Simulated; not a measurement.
Timings for C3H3F2N: PBE, CCSD(T) and more

C3H3F2N (SMILES FC1(F)CC=N1) has 9 atoms, and is taken here as neutral and with spin multiplicity 1. A run at the CCSD(T)/def2-TZVPP level (228 basis functions) took 3.7 min, on 4 threads of an Arm Neoverse N1.

Neighbour distances: C–F 1.34 Å, C–N 1.28 to 1.47 Å, C–C 1.50 to 1.54 Å, C–H 1.09 Å. Single points, run with an electronic-structure code. Hardware for each run: 4 threads of an Arm Neoverse N1.

Method     Basis                       Energy (hartree)  Correlation energy (hartree)  HOMO–LUMO gap (eV)  Dipole (D)  Wall time  Notes
PBE-D4     def2-TZVPP (228 functions)  −370.27605        –                             4.52                3.46        3.3 s      also forces
r²SCAN-D4  def2-TZVPP (228 functions)  −370.48771        –                             5.05                3.60        6.5 s      also forces
PBE0-D4    def2-TZVPP (228 functions)  −370.28275        –                             7.22                –           3.6 s
ωB97M-V    def2-TZVPP (228 functions)  −370.56145        –                             11.93               3.70        14 s       also forces
ωB97X-V    def2-TZVPP (228 functions)  −370.55232        –                             12.11               –           9.5 s
B2PLYP     def2-TZVPP (228 functions)  −370.41593        –                             –                   –           7.0 s      6 frozen orbitals
MP2        def2-QZVPP (432 functions)  −370.05272        −1.25554                      –                   –           27 s       6 frozen orbitals
CCSD(T)    def2-TZVPP (228 functions)  −370.01031        −1.22906                      –                   –           3.7 min    6 frozen orbitals

With matching settings and hardware, r²SCAN-D4/def2-TZVPP took about 2.0 times as long as PBE-D4/def2-TZVPP, and ωB97M-V/def2-TZVPP about 4.1 times. No ratio to PBE-D4/def2-TZVPP is drawn for the other higher levels, since the runs differ in settings.

The CCSD(T)/def2-TZVPP run was launched with:
    dft run in.yaml --threads 4 --pin off --events-out ev --progress --plain --max-ram 10444MiB

Each time is the wall time of a single run on a host shared with other jobs, which makes it rough. The program was a development build of December 2026, and later builds may differ in speed. Unless noted, its times include a search for a lower state from other starts. The results hold for the settings shown, and need not be converged.
